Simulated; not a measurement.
# How long does CCSD(T) take for CH3BBr?

CH3BBr (SMILES C[B]Br) has 6 atoms, and is taken here as neutral and with spin multiplicity 2. A run at the CCSD(T)/def2-SVP level (75 basis functions) needed 13 s, on 1 thread of an Arm Neoverse V2. Every run below took under a minute.

Neighbour distances: B–Br 1.92 Å, B–C 1.56 Å, C–H 1.10 Å. Single points, run with an electronic-structure code. Settings: unrestricted. Each run used 1 thread of an Arm Neoverse V2.
- PBE0 (def2-TZVPD, 158 functions; also forces): 11 s; energy −2638.51890 hartree, dipole 1.52 D
- MP2 (def2-TZVPP, 152 functions; 11 frozen orbitals): 4.8 s; energy −2637.24331 hartree, correlation energy −0.52441 hartree
- CCSD(T) (def2-SVP, 75 functions; 11 frozen orbitals): 13 s; energy −2636.80756 hartree, correlation energy −0.47346 hartree

No ratio to PBE0/def2-TZVPD is drawn for MP2/def2-TZVPP or CCSD(T)/def2-SVP, since the runs differ in settings.

Another geometry was used too. Neighbour distances: B–Br 1.86 Å, B–C 1.56 Å, C–H 1.09 Å. Single point, run with an electronic-structure code. Settings: def2-SVP (75 functions); unrestricted; no search from other starts. r²SCAN-D4 took 3.6 s on 1 thread of an Arm Neoverse V2. Result: energy −2638.47195 hartree.

The CCSD(T)/def2-SVP run was launched with `dft run input.yaml --threads 1 --pin off --max-ram 2610MiB --events-out events.jsonl --progress --plain --runs-dir runs`.

Each time is the wall time of a single run on a shared host, where other jobs can slow it. The times of the program are those of a development build of December 2026. Unless noted, its times include a search for a lower state from other starts. The results hold for the settings shown, and need not be converged.
